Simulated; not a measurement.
# The cost of calculations on PtZnC6N6

The system is a crystal of composition PtZnC6N6. A run at the r²SCAN level (14 atoms, 6×6×6 k mesh) needed 1.9 min, on 1 thread of an Arm Neoverse N1. Every run below took under ten minutes.

Cell: 14 atoms, space group Fm-3m, edges of 7.438 Å, angles of 60°, 20.78 Å³ per atom. Single points with forces, stress, populations and field gradients, run with an electronic-structure code. Settings: a 6×6×6 k mesh. Hardware for each run: 1 thread of an Arm Neoverse N1.
- PBE+SOC (plane waves to 420 eV with fully relativistic PAW; noncollinear spin; also fields on a grid): 8.3 min; gap 5.03 eV, pressure 2.2 GPa, largest force 0.016 eV/Å
- PBEsol (plane waves to 420 eV with PAW; no spin polarisation): 55 s; gap 5.02 eV, pressure 0.5 GPa, largest force 0.201 eV/Å
- r²SCAN (plane waves to 500 eV with PAW; no spin polarisation): 1.9 min; gap 5.40 eV, pressure 0.1 GPa, largest force 0.809 eV/Å

No ratio to PBE+SOC is drawn for r²SCAN, since the runs differ in settings.

The r²SCAN run was launched with `dft run input.yaml --threads 1 --pin off --max-ram 3072MiB --backend cpu --events-out ev --progress --plain --runs-dir out`.

Times are wall-clock times, each measured once on a shared host, where other jobs can slow it. The program was a development build of December 2026, and later builds may differ in speed. With spin, its times can include a search for a lower state. Gaps are read on the k mesh, which can miss the band edges. The results hold for the settings shown, and need not be converged.
